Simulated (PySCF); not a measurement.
# C14H18O4: results and run times by method

C14H18O4 (SMILES CCC=CC=CC1(C)OC(C)=C(C(=O)OC)C1=O) has 36 atoms, and is taken here as neutral and with spin multiplicity 1. An NMR calculation at the B3LYP/pcSseg-1 level (396 basis functions) took 4.5 min in PySCF, on 1 thread of an Intel Xeon Platinum 8375C (Ice Lake). Every run below took under ten minutes.

Neighbour distances: C–O 1.20 to 1.43 Å, C–C 1.33 to 1.55 Å, C–H 1.08 to 1.09 Å. NMR calculations, computed with PySCF 2.14.0 (with in-house routines). Settings: pcSseg-1 (396 functions); density fitting. Hardware for each run: 1 thread of an Intel Xeon Platinum 8375C (Ice Lake).
- PBE: 9.0 min; mean C shielding 78.5 ppm, mean H shielding 28.42 ppm, HOMO–LUMO gap 2.93 eV
- B3LYP: 4.5 min; mean C shielding 76.1 ppm, mean H shielding 28.63 ppm, HOMO–LUMO gap 4.55 eV
- PBE0 (also fields on a grid): 4.7 min; mean C shielding 82.0 ppm, mean H shielding 28.50 ppm, HOMO–LUMO gap 4.96 eV

No ratio to PBE is drawn for B3LYP or PBE0, because of different settings or possibly different loads on the hosts. A busy host probably lengthened the run of PBE.

Times are wall-clock times, each measured once on a shared host, where other jobs can slow it. Results belong to these settings; their convergence is not shown here.
